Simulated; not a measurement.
C2H8F2SSi2 at 3 levels of theory: results, times and hardware

C2H8F2SSi2 (SMILES CC[Si](F)(F)S[SiH3]) has 15 atoms, and is taken here as neutral and with spin multiplicity 1. A run at the CCSD(T)/def2-SVP level (150 basis functions) took 37 s, on 4 threads of an Arm Neoverse V1. Every run below took under a minute.

Neighbour distances include: Si–S 2.12 to 2.17 Å, Si–F 1.62 Å, Si–C 1.85 Å, C–C 1.53 Å. Single points, computed with an electronic-structure code. Hardware for each run: 4 threads of an Arm Neoverse V1.

Method   Basis                       Energy (hartree)  Correlation energy (hartree)  Wall time  Notes
MP2      def2-TZVPP (362 functions)  −1256.30499       −1.26721                      12 s       19 frozen orbitals
CCSD(T)  def2-SVP (150 functions)    −1255.41189       −1.07330                      37 s       19 frozen orbitals

No ratio is drawn from the two times, since the runs differ in settings.

Another geometry was used too. Neighbour distances include: Si–S 2.12 to 2.16 Å, Si–F 1.60 to 1.61 Å, Si–C 1.89 Å, C–C 1.53 Å. Single point, computed with an electronic-structure code. Settings: def2-SVP (150 functions); no search from other starts. r²SCAN-D4 took 2.3 s on 4 threads of an Arm Neoverse V1. Result: energy −1257.34472 hartree.

The CCSD(T)/def2-SVP run was launched with:
    dft run input.yaml --threads 4 --pin off --max-ram 7830MiB --events-out events.jsonl --progress --plain --runs-dir runs

Each time is the wall time of a single run on a shared host, where other jobs can slow it. The times of the program are those of a development build of December 2026. Unless noted, its times include a search for a lower state from other starts. Results belong to these settings; their convergence is not shown here.
